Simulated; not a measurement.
# Si63C64H: results and run times by method

The system is a supercell of composition Si63C64H with a charge of −1 per cell. A run at the HSE06 level (128 atoms, 1×1×1 shifted k mesh) took 94 s, on one NVIDIA H100 GPU and 4 threads of an AMD EPYC 7R13 (Zen 3), building on an earlier run. Every run below took under five minutes.

Cell: 128 atoms, edges of 12.388 Å, angles of 60°, 10.50 Å³ per atom. Single points with forces, computed with an electronic-structure code. Settings: spin-polarised; total moment held. Hardware for each run: one NVIDIA H100 GPU and 4 threads of an AMD EPYC 7R13 (Zen 3).

| Method | Basis | k mesh | Gap (eV) | Largest force (eV/Å) | Net moment (μB) | Wall time | Notes |
| --- | --- | --- | --- | --- | --- | --- | --- |
| PBE | PAW (an earlier set), 420 eV | 2×2×2 shifted | 0.56 | 0.163 | 2.00 | 31 s | started from an earlier run; also populations, field gradients and analysis of states |
| r²SCAN | PAW (an earlier set), 500 eV | 2×2×2 shifted | 0.84 | 0.129 | 2.00 | 12 s |  |
| HSE06 | PAW (an earlier set), 420 eV | 1×1×1 shifted | – | 0.241 | – | 94 s | started from an earlier run; also populations, field gradients and analysis of states |

No ratio to PBE is drawn for r²SCAN or HSE06, since the runs differ in settings. At one k point in this cell, the results of HSE06 may be off.

Each time is the wall time of a single run on a shared host, where other jobs can slow it. Other jobs may have used the GPU too. The times of the program are those of a development build of December 2026. With spin, its times can include a search for a lower state. Gaps lie between the cell's highest filled and lowest empty level on the k mesh. Results belong to these settings; their convergence is not shown here.
